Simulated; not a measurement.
The cost of calculations on BSiHClF2

BSiHClF2 (SMILES F[Si][BH-](F)Cl) has 6 atoms, and is taken here with a charge of −1 and with spin multiplicity 3, which need not be its ground state. A run at the r²SCAN-D4/def2-SVPD level (125 basis functions) finished in 1.9 s, on 2 threads of an Intel Xeon 6975P-C (Granite Rapids). Every run below took under ten seconds.

Neighbour distances include: Si–F 1.74 Å, B–Cl 1.94 Å, B–Si 1.96 Å, B–F 1.40 Å. Single points, computed with an electronic-structure code. Settings: unrestricted. Each one ran with 2 threads of an Intel Xeon 6975P-C (Granite Rapids).

Method     Basis                      Energy (hartree)  Wall time  Notes
r²SCAN-D4  def2-SVPD (125 functions)  −974.42140        1.9 s      no search from other starts
HF         STO-3G (34 functions)      −961.14911        0.14 s

No cost ratio is given, since the runs differ in settings. The highest filled level lies above zero in at least one run, where the extra charge is then held only by the finite basis.

The r²SCAN-D4/def2-SVPD run was launched with:
    dft run input.yaml --threads 2 --pin off --max-ram 4350MiB --events-out events.jsonl --progress --plain --runs-dir runs

Each time is the wall time of a single run on a shared host, where other jobs can slow it. The times of the program are those of a development build of December 2026. Unless noted, its times include a search for a lower state from other starts. Results belong to these settings; their convergence is not shown here.
